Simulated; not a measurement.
# TiSn: results and run times by method

The system is a crystal of composition TiSn. A run at the r²SCAN level (6 atoms, 6×6×6 k mesh) took 55 s, on 1 thread of an Intel Xeon at 2.5 GHz (Skylake/Cascade Lake). Every run below took under five minutes.

Cell: 6 atoms, space group P6/mmm, edges of 5.728, 5.728 and 4.806 Å, angles of 90°, 90° and 120°, 22.75 Å³ per atom. Single points with forces and stress, computed with an electronic-structure code. Settings: a 6×6×6 k mesh; no spin polarisation. Hardware for each run: 1 thread of an Intel Xeon at 2.5 GHz (Skylake/Cascade Lake).

| Method | Basis | Gap (eV) | Pressure (GPa) | Wall time | Notes |
| --- | --- | --- | --- | --- | --- |
| PBE | PAW, 420 eV | none | 0.0 | 3.0 min | also bands on a path, DOS, Bader charges, populations and fields on a grid |
| r²SCAN | PAW, 500 eV | none | −1.2 | 55 s |  |

No ratio is drawn from the two times, since the runs differ in settings.

The r²SCAN run was launched with `dft run input.yaml --threads 1 --pin off --max-ram 2560MiB --backend cpu --events-out ev --progress --plain --runs-dir out`.

Each time is the wall time of a single run on a shared host, where other jobs can slow it. The program was a development build of December 2026, and later builds may differ in speed. The results hold for the settings shown, and need not be converged.
